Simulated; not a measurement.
# How long does r²SCAN take for C2H6MgSn?

C2H6MgSn has 10 atoms, and is taken here as neutral and with spin multiplicity 1. A run at the r²SCAN-D4/def2-SVP level (102 basis functions) finished in 2.0 s, on 2 threads of an Intel Xeon at 2.7 GHz.

Neighbour distances include: Mg–Sn 2.77 Å, Sn–C 2.27 Å, Mg–C 2.53 to 2.69 Å, C–C 1.33 Å. Single points, run with an electronic-structure code. Each one ran with 2 threads of an Intel Xeon at 2.7 GHz.

| Method | Basis | Energy (hartree) | Wall time | Notes |
| --- | --- | --- | --- | --- |
| r²SCAN-D4 | def2-SVP (102 functions) | −494.01253 | 2.0 s | no search from other starts; core potential |
| HF | STO-3G (52 functions) | −6238.60216 | 0.61 s |  |

No cost ratio is given, since the runs differ in settings.

The r²SCAN-D4/def2-SVP run was launched with `dft run input.yaml --threads 2 --pin off --max-ram 4350MiB --events-out events.jsonl --progress --plain --runs-dir runs`.

Each time is the wall time of a single run on a shared host, where other jobs can slow it. The program was a development build of December 2026, and later builds may differ in speed. Unless noted, its times include a search for a lower state from other starts. The results hold for the settings shown, and need not be converged.
